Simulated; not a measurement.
# Timings for C2H12Al2N2: r²SCAN, CCSD(T) and more

C2H12Al2N2 has 18 atoms, and is taken here as neutral and with spin multiplicity 1. A run at the CCSD(T)/def2-SVP level (152 basis functions) finished in 51 s, on 2 threads of an Intel Xeon Platinum 8259CL (Cascade Lake). Every run below took under a minute.

Neighbour distances include: Al–Al 2.85 Å, Al–N 1.97 to 1.98 Å, Al–C 1.97 Å, C–C 1.53 Å. Single points, run with an electronic-structure code. Each one ran with 2 threads of an Intel Xeon Platinum 8259CL (Cascade Lake).

| Method | Basis | Energy (hartree) | Correlation energy (hartree) | Wall time | Notes |
| --- | --- | --- | --- | --- | --- |
| MP2 | def2-TZVPP (376 functions) | −676.67059 | −0.97449 | 30 s | 14 frozen orbitals |
| CCSD(T) | def2-SVP (152 functions) | −676.19945 | −0.88820 | 51 s | 14 frozen orbitals |

No ratio is drawn from the two times, since the runs differ in settings.

Another geometry was used too. Neighbour distances include: Al–Al 2.82 Å, Al–N 1.96 to 1.98 Å, Al–C 2.00 Å, C–C 1.54 Å. Single point, computed with an electronic-structure code. Settings: def2-SVP (152 functions); no search from other starts. r²SCAN-D4 took 6.0 s on 2 threads of an Intel Xeon Platinum 8259CL (Cascade Lake). Result: energy −677.47040 hartree, HOMO–LUMO gap 6.16 eV.

The CCSD(T)/def2-SVP run was launched with `dft run input.yaml --threads 2 --pin off --max-ram 6090MiB --events-out events.jsonl --progress --plain --runs-dir runs`.

Times are wall-clock times, each measured once on a host shared with other jobs, which makes it rough. The times of the program are those of a development build of December 2026. Unless noted, its times include a search for a lower state from other starts. The results hold for the settings shown, and need not be converged.
